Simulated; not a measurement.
# How long does r²SCAN take for CH4BrNaSi2?

CH4BrNaSi2 has 9 atoms, and is taken here as neutral and with spin multiplicity 1. A run at the r²SCAN-D4/def2-SVP level (117 basis functions) took 2.4 s, on 2 threads of an Arm Neoverse V2. Every run below took under ten seconds.

Neighbour distances include: Si–Br 2.45 Å, Na–Br 2.76 Å, Si–Si 2.34 Å, Na–Si 2.83 Å. Single points, computed with an electronic-structure code. Each one ran with 2 threads of an Arm Neoverse V2.
- r²SCAN-D4 (def2-SVP, 117 functions; no search from other starts): 2.4 s; energy −3355.27983 hartree
- HF (STO-3G, 54 functions): 0.24 s; energy −3315.46991 hartree

No ratio is drawn from the two times, since the runs differ in settings.

The r²SCAN-D4/def2-SVP run was launched with `dft run input.yaml --threads 2 --pin off --max-ram 4350MiB --events-out events.jsonl --progress --plain --runs-dir runs`.

Times are wall-clock times, each measured once on a shared host, where other jobs can slow it. The times of the program are those of a development build of December 2026. Unless noted, its times include a search for a lower state from other starts. The results hold for the settings shown, and need not be converged.
